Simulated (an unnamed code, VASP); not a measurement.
# What PBE and G₀W₀@PBE cost for AsP

The system is a crystal of composition AsP. A run at the G₀W₀@PBE level (2 atoms, 4×4×4 k mesh) finished in 99 s in the unnamed code, on 4 threads of an Intel Xeon 6975P-C (Granite Rapids).

Cell: 2 atoms, space group R3m, edges of 3.949 Å, angles of 55.6°, 19.56 Å³ per atom. Single points, computed with the unnamed code. Settings: no spin polarisation.

| Method | Basis | k mesh | Gap (eV) | Pressure (GPa) | Largest force (eV/Å) | Wall time | Hardware | Notes |
| --- | --- | --- | --- | --- | --- | --- | --- | --- |
| PBE | PAW, 420 eV | 9×9×9 | none | −0.4 | 0.031 | 3.7 s | 2 threads, Arm Neoverse V1 | also forces, stress and fields on a grid |
| r²SCAN-D3(BJ) | PAW, 500 eV | 9×9×9 | none | −3.5 | 0.266 | 25 s | 1 thread, Intel Xeon at 2.3 GHz | also forces, stress, Bader charges, populations and fields on a grid |
| HSE06 | PAW, 600 eV | 6×6×6 | none | – | 0.449 | 16 s | 4 threads, Intel Xeon 6975P-C (Granite Rapids) | also forces |
| G₀W₀@PBE | PAW, 500 eV | 4×4×4 | 0.14 | – | – | 99 s | 4 threads, Intel Xeon 6975P-C (Granite Rapids) | 244 empty bands; screening to 300 eV; contour deformation |

No ratio to PBE is drawn for r²SCAN-D3(BJ), HSE06 or G₀W₀@PBE, since the runs differ in hardware and settings. The 0.14 eV of G₀W₀@PBE is a quasiparticle gap; its starting point has 0.17 eV.

The cell is the same as above. Single points with forces and stress, run with VASP 6.6.1. Settings: no spin polarisation.

| Method | Basis | k mesh | Gap (eV) | Pressure (GPa) | Largest force (eV/Å) | Hardware | Notes |
| --- | --- | --- | --- | --- | --- | --- | --- |
| PBE | PAW (As, P), 520 eV | 9×9×9 | none | −0.3 | 0.013 | 1 MPI rank, Intel Xeon Platinum 8559C (Emerald Rapids) | also fields on a grid |
| r²SCAN | PAW (As, P), 550 eV | 4×4×4 | 0.19 | −1.7 | 0.592 | 1 MPI rank, Intel Xeon |  |
| r²SCANh | PAW (As, P), 440 eV | 4×4×4 | 0.51 | −2.8 | 0.697 | 1 MPI rank, Intel Xeon | also fields on a grid |

The starting cell is the same as above. Relaxations of cell and atoms, computed with the unnamed code. Settings: a 9×9×9 k mesh; no spin polarisation. Hardware for each run: 2 threads of an AMD EPYC 7R43 (Zen 3).

| Method | Basis | Relaxed volume (Å³/atom) | Gap (eV) | Wall time |
| --- | --- | --- | --- | --- |
| PBEsol | PAW, 420 eV | 18.26 | none | 19 s |
| r²SCAN | PAW, 500 eV | 19.83 | none | 98 s |

No cost ratio is given, since the runs differ in settings.

Starting cell: 2 atoms, edges of 3.949 Å, angles of 55.6°, 19.56 Å³ per atom. Relaxation of the atoms, run with the unnamed code. Settings: plane waves to 420 eV with PAW; a 5×5×5 k mesh; no spin polarisation. B3LYP-D4 took 5.1 min on 2 threads of an Intel Xeon at 2.5 GHz (Skylake/Cascade Lake). Result: gap 0.78 eV.

The G₀W₀@PBE run was launched with `dft run input.yaml --threads 4 --pin off --max-ram 12288MiB --backend cpu --events-out ev --progress --plain --runs-dir out`.

Times are wall-clock times, each measured once on a shared host, where other jobs can slow it. The unnamed code was a development build of December 2026, and later builds may differ in speed. Gaps are read on the k mesh, which can miss the band edges. The results hold for the settings shown, and need not be converged.
